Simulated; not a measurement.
# How long does CCSD(T) take for C5H6B2O?

C5H6B2O (SMILES B1C=CC2=C1[BH2-][O+]=C2) has 14 atoms, and is taken here as neutral and with spin multiplicity 1. A run at the CCSD(T)/def2-SVP level (142 basis functions) needed 44 s, on 2 threads of an Intel Xeon Platinum 8488C (Sapphire Rapids). Every run below took under a minute.

Neighbour distances include: C–O 1.29 Å, B–O 1.55 Å, C–C 1.36 to 1.49 Å, B–C 1.55 to 1.61 Å. Single points, computed with an electronic-structure code. Each run used 2 threads of an Intel Xeon Platinum 8488C (Sapphire Rapids).

| Method | Basis | Energy (hartree) | Correlation energy (hartree) | Wall time | Notes |
| --- | --- | --- | --- | --- | --- |
| MP2 | def2-TZVPP (332 functions) | −318.31376 | −1.20193 | 18 s | 8 frozen orbitals |
| CCSD(T) | def2-SVP (142 functions) | −317.84650 | −1.08715 | 44 s | 8 frozen orbitals |

No ratio is drawn from the two times, since the runs differ in settings.

Another geometry was used too. Neighbour distances include: C–O 1.28 Å, B–O 1.54 Å, C–C 1.34 to 1.47 Å, B–C 1.56 to 1.59 Å. Single point, computed with an electronic-structure code. Settings: def2-SVP (142 functions); no search from other starts. r²SCAN-D4 took 2.8 s on 2 threads of an Intel Xeon Platinum 8488C (Sapphire Rapids). Result: energy −318.58244 hartree, HOMO–LUMO gap 1.83 eV.

The CCSD(T)/def2-SVP run was launched with `dft run input.yaml --threads 2 --pin off --max-ram 5220MiB --events-out events.jsonl --progress --plain --runs-dir runs`.

Each time is the wall time of a single run on a host shared with other jobs, which makes it rough. The times of the program are those of a development build of December 2026. Unless noted, its times include a search for a lower state from other starts. Results belong to these settings; their convergence is not shown here.
